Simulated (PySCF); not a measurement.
How long does PBE0 take for C8H16OSi?

C8H16OSi (SMILES C[Si](C)(C)C1COC2CC21) has 26 atoms, and is taken here as neutral and with spin multiplicity 1. An NMR calculation at the PBE0/6-31G* level (176 basis functions) took 36 s in PySCF, on 1 thread of an Arm Neoverse V1. Every run below took under five minutes.

Neighbour distances: Si–C 1.91 to 1.92 Å, C–O 1.40 to 1.42 Å, C–C 1.50 to 1.54 Å, C–H 1.08 to 1.10 Å. NMR calculations, computed with PySCF 2.14.0 (with in-house routines). Settings: 6-31G* (176 functions); density fitting. Each run used 1 thread of an Arm Neoverse V1.

Method   Mean C shielding (ppm)  Mean H shielding (ppm)  HOMO–LUMO gap (eV)  Wall time
HCTH407  169.3                   31.40                   6.15                62 s
KT3      171.1                   31.54                   6.20                62 s
PBE0     174.6                   31.41                   8.49                36 s

With matching settings and hardware, PBE0 took about 0.58 times as long as HCTH407. A ratio under one can come from fewer iterations or a quieter host.

Times are wall-clock times, each measured once on a shared host, where other jobs can slow it. The results hold for the settings shown, and need not be converged.
